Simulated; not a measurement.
# What PBE and r²SCAN cost for KSO2F

The system is a crystal of composition KSO2F. A run at the r²SCAN level (10 atoms, 6×4×4 k mesh) took 19 s, on 2 threads of an Arm Neoverse V2. Every run below took under a minute.

Cell: 10 atoms, space group P2_1/m, edges of 4.617, 5.677 and 6.789 Å, angles of 90°, 106.4° and 90°, 17.07 Å³ per atom. Single points with forces and stress, run with an electronic-structure code. Settings: a 6×4×4 k mesh; no spin polarisation. Each one ran with 2 threads of an Arm Neoverse V2.
- PBE (plane waves to 420 eV with PAW; also bands on a path): 11 s; gap 4.12 eV, pressure 3.4 GPa, largest force 0.774 eV/Å
- r²SCAN (plane waves to 500 eV with PAW): 19 s; gap 4.52 eV, pressure 0.0 GPa, largest force 0.005 eV/Å

No ratio is drawn from the two times, since the runs differ in settings.

The r²SCAN run was launched with `dft run input.yaml --threads 2 --pin off --max-ram 3686MiB --backend cpu --events-out ev --progress --plain --runs-dir out`.

Times are wall-clock times, each measured once on a shared host, where other jobs can slow it. The times of the program are those of a development build of December 2026. Gaps are read on the k mesh, which can miss the band edges. The results hold for the settings shown, and need not be converged.
